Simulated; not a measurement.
# SbH5O at 10 levels of theory: results, times and hardware

SbH5O (SMILES O.[SbH3]) has 7 atoms, and is taken here as neutral and with spin multiplicity 1. A run at the CCSD(T)/def2-TZVPPD level (181 basis functions) finished in 36 s, on 2 threads of an Intel Xeon at 2.6 GHz. Every run below took under a minute.

Neighbour distances: Sb–H 1.70 to 1.72 Å, O–H 0.96 Å. No bond of normal length joins H2O and SbH3, which come within 3.11 Å. Single points, run with an electronic-structure code. Settings: core potential. Hardware for each run: 2 threads of an Intel Xeon at 2.6 GHz.

| Method | Basis | Energy (hartree) | Correlation energy (hartree) | HOMO–LUMO gap (eV) | Wall time | Notes |
| --- | --- | --- | --- | --- | --- | --- |
| PBE-D4 | def2-TZVPPD (181 functions) | −318.40491 | – | – | 1.4 s |  |
| revPBE-D4 | def2-TZVPPD (181 functions) | −318.53033 | – | – | 1.4 s |  |
| B97M-V | def2-TZVPPD (181 functions) | −318.47434 | – | – | 4.4 s |  |
| r²SCAN-D4 | def2-TZVPPD (181 functions) | −318.54925 | – | – | 2.4 s |  |
| HSE06-D4 | def2-TZVPPD (181 functions) | −318.41266 | – | – | 2.1 s |  |
| PBE0-D4 | def2-TZVPPD (181 functions) | −318.41881 | – | 6.78 | 1.8 s |  |
| ωB97M-V | def2-TZVPPD (181 functions) | −318.41507 | – | – | 5.5 s |  |
| B2PLYP | def2-TZVPPD (181 functions) | −318.23324 | – | – | 3.5 s | 5 frozen orbitals |
| MP2 | def2-QZVPPD (319 functions) | −317.94414 | −0.89390 | – | 8.5 s | 5 frozen orbitals |
| CCSD(T) | def2-TZVPPD (181 functions) | −317.71532 | −0.67024 | – | 36 s | 5 frozen orbitals |

With matching settings and hardware, ωB97M-V/def2-TZVPPD took about 3.9 times as long as PBE-D4/def2-TZVPPD, B2PLYP/def2-TZVPPD about 2.5 times and CCSD(T)/def2-TZVPPD about 25 times. No ratio to PBE-D4/def2-TZVPPD is drawn for MP2/def2-QZVPPD, since the runs differ in settings.

The CCSD(T)/def2-TZVPPD run was launched with `dft run in.yaml --threads 2 --pin off --events-out ev --progress --plain --max-ram 5222MiB`.

Times are wall-clock times, each measured once on a host shared with other jobs, which makes it rough. The program was a development build of December 2026, and later builds may differ in speed. Unless noted, its times include a search for a lower state from other starts. The results hold for the settings shown, and need not be converged.
